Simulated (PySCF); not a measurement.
# Timings for CH4BrF: CAM-B3LYP and PBE0

CH4BrF (SMILES CBr.F) has 7 atoms, and is taken here as neutral and with spin multiplicity 1. An NMR calculation at the PBE0/pcSseg-2 level (191 basis functions) needed 35 s in PySCF, on 1 thread of an Arm Neoverse N1.

Neighbour distances: C–Br 1.94 Å, F–H 0.93 Å, C–H 1.09 Å. No bond of normal length joins CH3Br and HF, which come within 2.33 Å. TDDFT calculation with polarisability, computed with PySCF 2.14.0 (with in-house routines). Settings: def2-TZVPD (170 functions); density fitting. CAM-B3LYP (6 singlets and 2 triplets) took 28 s on 1 thread of an Arm Neoverse N1. Result: lowest singlet excitation 6.26 eV, HOMO–LUMO gap 10.08 eV.

The geometry is the same as above. NMR calculation with field gradients, run with PySCF 2.14.0 (with in-house routines). Settings: pcSseg-2 (191 functions); density fitting. PBE0 took 35 s on 1 thread of an Arm Neoverse N1. Result: mean C shielding 162.6 ppm, mean H shielding 28.06 ppm, HOMO–LUMO gap 8.00 eV.

Times are wall-clock times, each measured once on a shared host, where other jobs can slow it. Results belong to these settings; their convergence is not shown here.
